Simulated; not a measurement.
# How long does r²SCAN take for CuIn3?

The system is a crystal of composition CuIn3. A relaxation of cell and atoms at the r²SCAN level (8 atoms, 6×6×8 k mesh) took 10 min, on 1 thread of an Arm Neoverse V2.

Starting cell: 8 atoms, space group P6_3/mmc, edges of 7.048, 7.048 and 4.429 Å, angles of 90°, 90° and 120°, 23.81 Å³ per atom. Relaxations of cell and atoms, run with an electronic-structure code. Settings: a 6×6×8 k mesh; no spin polarisation.
- PBE (plane waves to 420 eV with PAW): 3.4 min on 1 thread of an Arm Neoverse V1; relaxed volume 23.71 Å³/atom, no gap
- r²SCAN (plane waves to 500 eV with PAW): 10 min on 1 thread of an Arm Neoverse V2; relaxed volume 22.80 Å³/atom, no gap

No ratio is drawn from the two times, since the runs differ in hardware and settings.

The r²SCAN run was launched with `dft run input.yaml --threads 1 --pin off --max-ram 2560MiB --backend cpu --events-out ev --progress --plain --runs-dir out`.

Each time is the wall time of a single run on a shared host, where other jobs can slow it. The times of the program are those of a development build of December 2026. Results belong to these settings; their convergence is not shown here.
